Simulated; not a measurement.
# What PBE and G₀W₀@PBE cost for PbO

The system is a crystal of composition PbO. A run at the G₀W₀@PBE level (8 atoms, 2×2×4 k mesh) finished in 20 s, on one NVIDIA H100 GPU and 2 threads of an AMD EPYC 7R13 (Zen 3). Every run below took under five minutes.

Cell: 8 atoms, space group Pbcm, edges of 5.876, 5.476 and 4.743 Å, angles of 90°, 19.08 Å³ per atom. Single points, run with an electronic-structure code. Settings: no spin polarisation.

| Method | Basis | k mesh | Gap (eV) | Pressure (GPa) | Largest force (eV/Å) | Wall time | Hardware | Notes |
| --- | --- | --- | --- | --- | --- | --- | --- | --- |
| PBE | PAW, 420 eV | 4×4×4 | 2.21 | 2.3 | 0.934 | 7.2 s | 4 threads, Intel Xeon at 2.5 GHz (Skylake/Cascade Lake) | also forces and stress |
| r²SCAN | PAW, 500 eV | 4×4×4 | 2.59 | −1.0 | 1.045 | 15 s | 4 threads, Intel Xeon at 2.5 GHz (Skylake/Cascade Lake) | also forces and stress |
| HSE06 | PAW, 420 eV | 4×4×4 | 3.08 | −1.5 | 1.181 | 75 s | 1 × NVIDIA H100 + 2 threads, AMD EPYC 7R13 (Zen 3) | also forces, stress and bands on a path |
| PBE0 | PAW, 420 eV | 4×4×4 | 3.76 | −1.6 | 1.186 | 76 s | 1 × NVIDIA H100 + 2 threads, AMD EPYC 7R13 (Zen 3) | also forces, stress, bands on a path and fields on a grid |
| G₀W₀@HSE06 | PAW, 420 eV | 2×2×4 | 3.11 | – | – | 39 s | 1 × NVIDIA H100 + 2 threads, AMD EPYC 7R13 (Zen 3) | 346 empty bands; screening to 100 eV; contour deformation |
| G₀W₀@PBE | PAW, 420 eV | 2×2×4 | 2.79 | – | – | 20 s | 1 × NVIDIA H100 + 2 threads, AMD EPYC 7R13 (Zen 3) | 768 empty bands; screening to 170 eV; contour deformation |
| G₀W₀@PBEsol | PAW, 420 eV | 2×2×4 | 2.85 | – | – | 24 s | 1 × NVIDIA H100 + 2 threads, AMD EPYC 7R13 (Zen 3) | 768 empty bands; screening to 170 eV; contour deformation |

No ratio to PBE is drawn for the higher levels, since the runs differ in hardware or settings. From PBE to HSE06 the gap goes from 2.21 to 3.08 eV. The 3.11 eV of G₀W₀@HSE06 is a quasiparticle gap; its starting point has 3.08 eV. The forces show that the atoms are well away from equilibrium.

The starting cell is the same as above. Relaxations of cell and atoms, run with an electronic-structure code. Settings: a 4×6×6 k mesh; no spin polarisation. Each one ran with 2 threads of an Intel Xeon Platinum 8488C (Sapphire Rapids).

| Method | Basis | Relaxed volume (Å³/atom) | Gap (eV) | Wall time |
| --- | --- | --- | --- | --- |
| PBE | PAW (an earlier set), 420 eV | 22.35 | 2.31 | 2.4 min |
| r²SCAN | PAW (an earlier set), 500 eV | 20.49 | 2.60 | 2.3 min |

No ratio is drawn from the two times, since the runs differ in settings.

The r²SCAN (relaxation) run was launched with `dft run input.yaml --threads 2 --pin off --max-ram 5632MiB --backend cpu --events-out ev --progress --plain --runs-dir out`.

Each time is the wall time of a single run on a shared host, where other jobs can slow it. Other jobs may have used the GPU too. The times of the program are those of a development build of December 2026. Gaps are read on the k mesh, which can miss the band edges. The results hold for the settings shown, and need not be converged.
